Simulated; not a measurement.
# The cost of calculations on C4H2ClFN2

C4H2ClFN2 (SMILES Fc1cnc(Cl)nc1) has 10 atoms, and is taken here as neutral and with spin multiplicity 1. A run at the r²SCAN-D4/def2-SVP level (126 basis functions) needed 3.9 s, on 2 threads of an Arm Neoverse V1. Every run below took under ten seconds.

Neighbour distances include: C–Cl 1.70 Å, C–F 1.34 Å, C–N 1.32 Å, C–C 1.39 Å. Single points, computed with an electronic-structure code. Each run used 2 threads of an Arm Neoverse V1.

| Method | Basis | Energy (hartree) | HOMO–LUMO gap (eV) | Wall time | Notes |
| --- | --- | --- | --- | --- | --- |
| r²SCAN-D4 | def2-SVP (126 functions) | −822.52554 | 3.91 | 3.9 s | no search from other starts |
| HF | STO-3G (46 functions) | −810.83354 | – | 0.28 s |  |

No ratio is drawn from the two times, since the runs differ in settings.

The r²SCAN-D4/def2-SVP run was launched with `dft run input.yaml --threads 2 --pin off --max-ram 5220MiB --events-out events.jsonl --progress --plain --runs-dir runs`.

Times are wall-clock times, each measured once on a host shared with other jobs, which makes it rough. The program was a development build of December 2026, and later builds may differ in speed. Unless noted, its times include a search for a lower state from other starts. Results belong to these settings; their convergence is not shown here.
